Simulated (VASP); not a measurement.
# Zn18HS17: results and run times by method

The system is a supercell of composition Zn18HS17 with a charge of +1 per cell. A run at the r²SCAN level (36 atoms, 3×3×1 k mesh) took 19 min in VASP, with 4 MPI ranks on a virtual AMD Turin.

Cell: 36 atoms, edges of 6.603, 6.603 and 18.690 Å, angles of 90°, 90° and 120°, 19.60 Å³ per atom. Single points with forces and stress, computed with VASP 6.6.1. Settings: plane waves to 520 eV with PAW (H, S, Zn); a 3×3×1 k mesh; no spin polarisation.
- PBE: 18 min with 1 MPI rank on an Intel Xeon (Emerald Rapids); largest force 0.025 eV/Å
- r²SCAN (also field gradients): 19 min with 4 MPI ranks on a virtual AMD Turin; largest force 0.084 eV/Å

No ratio is drawn from the two times, since the runs differ in hardware and settings. The time of r²SCAN includes a first step with PBE, which took 4.0 min. A busy host probably lengthened the run of r²SCAN.

Each step of the r²SCAN run was launched with `mpirun -np 4 vasp_std > vasp.out`.

Times are wall-clock times, each measured once on a shared host, where other jobs can slow it. The results hold for the settings shown, and need not be converged.
